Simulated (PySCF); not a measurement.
# The cost of calculations on PrH2O2

PrH2O2 has 5 atoms, and is taken here with a charge of +2 and with spin multiplicity 1. A run at the CAM-B3LYP level (68 basis functions) finished in 3.4 s in PySCF, on 2 threads of an Arm Neoverse V1, building on an earlier run. Every run below took under ten seconds.

Neighbour distances: Pr–O 1.92 Å, Pr–H 2.89 Å, O–H 0.99 Å. Single points with forces, run with PySCF 2.14.0. Settings: Pr lcecp-2-SVP with ECP47, O def2-SVP, H def2-SVP (68 functions); density fitting; one f electron in the core, outside the multiplicity; started from an earlier run. Each one ran with 2 threads of an Arm Neoverse V1.
- HF: 1.5 s; energy −188.96735 hartree, HOMO–LUMO gap 14.06 eV
- CAM-B3LYP: 3.4 s; energy −190.10189 hartree, HOMO–LUMO gap 9.33 eV

No ratio is drawn from the two times, because of a start from an earlier run.

The CAM-B3LYP run was launched with `OMP_NUM_THREADS=2 python run.py`.

Each time is the wall time of a single run on a shared host, where other jobs can slow it. Results belong to these settings; their convergence is not shown here.
